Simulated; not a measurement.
# How long does r²SCAN take for Sr2Pt2Cd?

The system is a crystal of composition Sr2Pt2Cd. A run at the r²SCAN level (10 atoms, 12×12×4 k mesh) needed 86 s, on 1 thread of an AMD EPYC 9R45 (Zen 5). Every run below took under five minutes.

Starting cell: 10 atoms, space group P6_3mc, edges of 4.216, 4.216 and 14.518 Å, angles of 90°, 90° and 120°, 22.34 Å³ per atom. Relaxation of cell and atoms, run with an electronic-structure code. Settings: plane waves to 420 eV with PAW; a 5×5×2 k mesh; no spin polarisation. PBE took 33 s on 1 thread of an AMD EPYC 9R45 (Zen 5). Result: relaxed volume 27.52 Å³/atom, no gap.

Another cell: 10 atoms, space group P6_3/mmc, edges of 4.694, 4.694 and 14.279 Å, angles of 90°, 90° and 120°, 27.25 Å³ per atom. Single point with forces and stress, computed with an electronic-structure code. Settings: plane waves to 500 eV with PAW; a 12×12×4 k mesh; no spin polarisation. r²SCAN took 86 s on 1 thread of an AMD EPYC 9R45 (Zen 5). Result: no gap, pressure −1.4 GPa, largest force 0.020 eV/Å.

The r²SCAN run was launched with `dft run input.yaml --threads 1 --pin off --max-ram 2560MiB --backend cpu --events-out ev --progress --plain --runs-dir out`.

Times are wall-clock times, each measured once on a host shared with other jobs, which makes it rough. The times of the program are those of a development build of December 2026. The results hold for the settings shown, and need not be converged.
